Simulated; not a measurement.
What r²SCAN and PBE0 cost for CH4BIMg

CH4BIMg has 8 atoms, and is taken here as neutral and with spin multiplicity 3, which need not be its ground state. A run at the PBE0/def2-TZVPD level (204 basis functions) finished in 76 s, on 1 thread of an AMD EPYC (Zen 3).

Neighbour distances include: Mg–I 2.56 Å, Mg–C 2.16 Å, Mg–B 2.53 Å, B–C 1.49 Å. Single point, computed with an electronic-structure code. Settings: def2-TZVPD (204 functions); unrestricted; core potential. PBE0 took 76 s on 1 thread of an AMD EPYC (Zen 3). Result: energy −562.90789 hartree.

Another geometry was used too. Neighbour distances include: Mg–I 2.60 Å, Mg–C 2.15 Å, Mg–B 2.25 Å, B–C 1.49 Å. Single point, run with an electronic-structure code. Settings: def2-SVP (92 functions); unrestricted; no search from other starts; core potential. r²SCAN-D4 took 16 s on 1 thread of an AMD EPYC (Zen 3). Result: energy −562.99248 hartree.

The PBE0/def2-TZVPD run was launched with:
    dft run input.yaml --threads 1 --pin off --max-ram 2610MiB --events-out events.jsonl --progress --plain --runs-dir runs

Times are wall-clock times, each measured once on a host shared with other jobs, which makes it rough. The program was a development build of December 2026, and later builds may differ in speed. Unless noted, its times include a search for a lower state from other starts. The results hold for the settings shown, and need not be converged.
